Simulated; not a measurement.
# What HF and r²SCAN cost for CH6AlB2F

CH6AlB2F has 11 atoms, and is taken here as neutral and with spin multiplicity 1. A run at the r²SCAN-D4/def2-SVP level (104 basis functions) finished in 1.9 s, on 2 threads of an Arm Neoverse V2.

Neighbour distances include: Al–F 1.87 Å, Al–C 2.20 Å, Al–B 2.39 to 2.56 Å, B–F 1.44 Å. Single points, computed with an electronic-structure code. Each run used 2 threads of an Arm Neoverse V2.

| Method | Basis | Energy (hartree) | Wall time | Notes |
| --- | --- | --- | --- | --- |
| r²SCAN-D4 | def2-SVP (104 functions) | −433.36439 | 1.9 s | no search from other starts |
| HF | STO-3G (35 functions) | −426.75815 | 0.14 s |  |

No cost ratio is given, since the runs differ in settings.

The r²SCAN-D4/def2-SVP run was launched with `dft run input.yaml --threads 2 --pin off --max-ram 4350MiB --events-out events.jsonl --progress --plain --runs-dir runs`.

Times are wall-clock times, each measured once on a shared host, where other jobs can slow it. The times of the program are those of a development build of December 2026. Unless noted, its times include a search for a lower state from other starts. Results belong to these settings; their convergence is not shown here.
